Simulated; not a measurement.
# C3H7FO2Si at 2 levels of theory: results, times and hardware

C3H7FO2Si (SMILES FCC1CO[SiH2]O1) has 14 atoms, and is taken here as neutral and with spin multiplicity 1. A run at the r²SCAN-D4/def2-SVP level (137 basis functions) took 1.9 s, on 4 threads of an Arm Neoverse V1. Every run below took under ten seconds.

Neighbour distances include: Si–O 1.64 to 1.65 Å, C–F 1.37 Å, C–O 1.39 Å, C–C 1.53 to 1.55 Å. Single points, run with an electronic-structure code. Each one ran with 4 threads of an Arm Neoverse V1.
- r²SCAN-D4 (def2-SVP, 137 functions; no search from other starts): 1.9 s; energy −657.77412 hartree
- HF (STO-3G, 46 functions): 0.18 s; energy −647.67089 hartree

No cost ratio is given, since the runs differ in settings.

The r²SCAN-D4/def2-SVP run was launched with `dft run input.yaml --threads 4 --pin off --max-ram 7830MiB --events-out events.jsonl --progress --plain --runs-dir runs`.

Times are wall-clock times, each measured once on a shared host, where other jobs can slow it. The times of the program are those of a development build of December 2026. Unless noted, its times include a search for a lower state from other starts. Results belong to these settings; their convergence is not shown here.
